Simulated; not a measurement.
# Timings for C4H13O2SbSi: LDA, CCSD(T) and more

C4H13O2SbSi (SMILES CC[O][Sb]([SiH3])[O]CC) has 21 atoms, and is taken here as neutral and with spin multiplicity 1. A run at the CCSD(T)/def2-TZVPP level (460 basis functions) finished in 54 s, on one NVIDIA H100 GPU and 4 threads of an AMD EPYC 7R13 (Zen 3).

Neighbour distances include: Si–Sb 2.58 Å, Sb–O 1.97 Å, C–O 1.41 Å, C–C 1.51 Å. Single points, computed with an electronic-structure code. Settings: core potential. Each one ran with one NVIDIA H100 GPU and 4 threads of an AMD EPYC 7R13 (Zen 3).

| Method | Basis | Energy (hartree) | Correlation energy (hartree) | HOMO–LUMO gap (eV) | Dipole (D) | Wall time | Notes |
| --- | --- | --- | --- | --- | --- | --- | --- |
| LDA | def2-TZVPP (460 functions) | −836.46969 | – | 3.90 | – | 2.8 s |  |
| revPBE-D4 | def2-TZVPP (460 functions) | −840.53097 | – | 4.02 | – | 3.2 s |  |
| B97M-V | def2-TZVPP (460 functions) | −840.47982 | – | 4.36 | – | 6.0 s |  |
| r²SCAN-D4 | def2-TZVPP (460 functions) | −840.49143 | – | 4.38 | 1.88 | 4.6 s | also forces |
| HSE06-D4 | def2-TZVPP (460 functions) | −840.10512 | – | 5.05 | – | 4.4 s |  |
| LC-ωPBE | def2-TZVPP (460 functions) | −840.34698 | – | 10.25 | – | 3.0 s |  |
| PBE0-D4 | def2-TZVPP (460 functions) | −840.13155 | – | 5.80 | – | 3.6 s |  |
| B2PLYP | def2-TZVPP (460 functions) | −840.01009 | – | – | – | 4.3 s | 15 frozen orbitals |
| MP2 | def2-QZVPP (884 functions) | −839.11769 | −1.98903 | – | – | 11 s | 15 frozen orbitals |
| RPA@PBE | def2-TZVPP (460 functions) | −839.64585 | −2.65583 | – | – | 3.9 s | 15 frozen orbitals |
| CCSD(T) | def2-TZVPP (460 functions) | −838.88101 | −1.77997 | – | – | 54 s | 15 frozen orbitals |

No ratio to LDA/def2-TZVPP is drawn for the higher levels, because of different settings or a GPU on a shared host.

The CCSD(T)/def2-TZVPP run was launched with `dft run in.yaml --threads 4 --pin off --events-out ev --progress --plain --max-ram 46080MiB --backend cuda --devices 0, --max-vram 37GiB`.

Each time is the wall time of a single run on a host shared with other jobs, which makes it rough. Other jobs may have used the GPU too. The times of the program are those of a development build of December 2026. Unless noted, its times include a search for a lower state from other starts. Results belong to these settings; their convergence is not shown here.
